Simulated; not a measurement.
# AlH2SF3: results and run times by method

AlH2SF3 has 7 atoms, and is taken here as neutral and with spin multiplicity 3, which need not be its ground state. A run at the PBE0-D4/def2-TZVP level (179 basis functions) needed 4.5 s, on 4 threads of an Arm Neoverse V1.

Neighbour distances: Al–S 2.50 Å, Al–F 1.67 to 1.68 Å, S–H 1.36 Å. Single points, run with an electronic-structure code. Settings: def2-TZVP (179 functions); unrestricted; no search from other starts. Each run used 4 threads of an Arm Neoverse V1.
- PBE-D4 (started from an earlier run): 2.7 s; energy −940.94781 hartree
- r²SCAN-D4 (started from an earlier run): 7.0 s; energy −941.36444 hartree
- PBE0-D4: 4.5 s; energy −940.99177 hartree

No ratio to PBE-D4 is drawn for r²SCAN-D4 or PBE0-D4, because of different settings or a start from an earlier run.

The PBE0-D4 run was launched with `dft run in.yaml --threads 4 --pin off --events-out ev --progress --plain --max-ram 3916MiB`.

Times are wall-clock times, each measured once on a shared host, where other jobs can slow it. The times of the program are those of a development build of December 2026. The results hold for the settings shown, and need not be converged.
